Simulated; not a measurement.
Timings for C2H5BSi: wPBEh and revPBE0

C2H5BSi (SMILES C#CB[SiH3]) has 9 atoms, and is taken here as neutral and with spin multiplicity 3, which need not be its ground state. A run at the revPBE0/def2-SVP level (85 basis functions) finished in 6.5 s, on 2 threads of an Arm Neoverse V2. Every run below took under ten seconds.

Neighbour distances include: B–Si 2.02 Å, C–C 1.21 Å, B–C 1.50 Å, Si–H 1.49 Å. Single point, computed with an electronic-structure code. Settings: def2-SVPD (124 functions); restricted open-shell. wPBEh took 5.5 s on 2 threads of an Arm Neoverse V2. Result: energy −392.96055 hartree.

Another geometry was used too. Neighbour distances: C–C 1.51 Å, B–C 1.87 Å, C–H 1.33 Å. No bond of normal length joins its 6 pieces, which come within 1.49 Å. The geometry need not be a minimum. Single point, run with an electronic-structure code. Settings: def2-SVP (85 functions); restricted open-shell. revPBE0 took 6.5 s on 2 threads of an Arm Neoverse V2. Result: energy −392.81861 hartree.

The revPBE0/def2-SVP run was launched with:
    dft run in.yaml --threads 2 --pin off --events-out ev --progress --plain --max-ram 4352MiB

Each time is the wall time of a single run on a shared host, where other jobs can slow it. The times of the program are those of a development build of December 2026. Unless noted, its times include a search for a lower state from other starts. Results belong to these settings; their convergence is not shown here.
